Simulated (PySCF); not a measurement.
HfHCl4F: results and run times by method

HfHCl4F has 7 atoms, and is taken here as neutral and with spin multiplicity 1. A run at the CCSD(T)/def2-SVP level (123 basis functions) took 5.6 min in PySCF, on 2 threads of an Intel Xeon Platinum 8259CL (Cascade Lake). Every run below took under ten minutes.

Neighbour distances: Hf–Cl 2.31 to 2.65 Å, Hf–F 2.09 Å, Hf–H 2.36 Å, Cl–H 1.50 Å. The geometry comes from a search for a transition state. Single points, run with PySCF 2.14.0. Settings: density fitting; core potential. Each run used 2 threads of an Intel Xeon Platinum 8259CL (Cascade Lake).

Method     Basis                       Energy (hartree)  Correlation energy (hartree)  HOMO–LUMO gap (eV)  Dipole (D)  Wall time  Notes
PBE-D4     def2-TZVPP (269 functions)  −1988.88674       –                             5.00                1.16        41 s
SVWN5      def2-TZVPP (269 functions)  −1983.04878       –                             4.90                1.12        28 s
r²SCAN-D4  def2-TZVPP (269 functions)  −1989.57530       –                             5.51                1.25        67 s
B3LYP-D4   def2-TZVPP (269 functions)  −1989.78814       –                             6.68                1.25        29 s
PBE0-D4    def2-TZVPP (269 functions)  −1988.99574       –                             7.16                1.28        28 s
ωB97M-V    def2-TZVPP (269 functions)  −1989.50985       –                             11.46               1.39        2.4 min
B2PLYP     def2-TZVPP (269 functions)  −1989.02893       –                             –                   –           34 s       21 frozen orbitals
MP2        def2-TZVPP (269 functions)  −1987.28055       −1.35619                      –                   –           14 s       21 frozen orbitals
CCSD(T)    def2-SVP (123 functions)    −1986.18271       −1.02984                      –                   –           5.6 min    21 frozen orbitals

At the same numerical settings on the same kind of machine, ωB97M-V/def2-TZVPP took about 3.5 times as long as PBE-D4/def2-TZVPP, B2PLYP/def2-TZVPP about 0.82 times and MP2/def2-TZVPP about 0.35 times. A ratio under one can come from fewer iterations or a quieter host. No ratio to PBE-D4/def2-TZVPP is drawn for CCSD(T)/def2-SVP, since the runs differ in settings.

The CCSD(T)/def2-SVP run was launched with:
    python input.py

Times are wall-clock times, each measured once on a host shared with other jobs, which makes it rough. The results hold for the settings shown, and need not be converged.
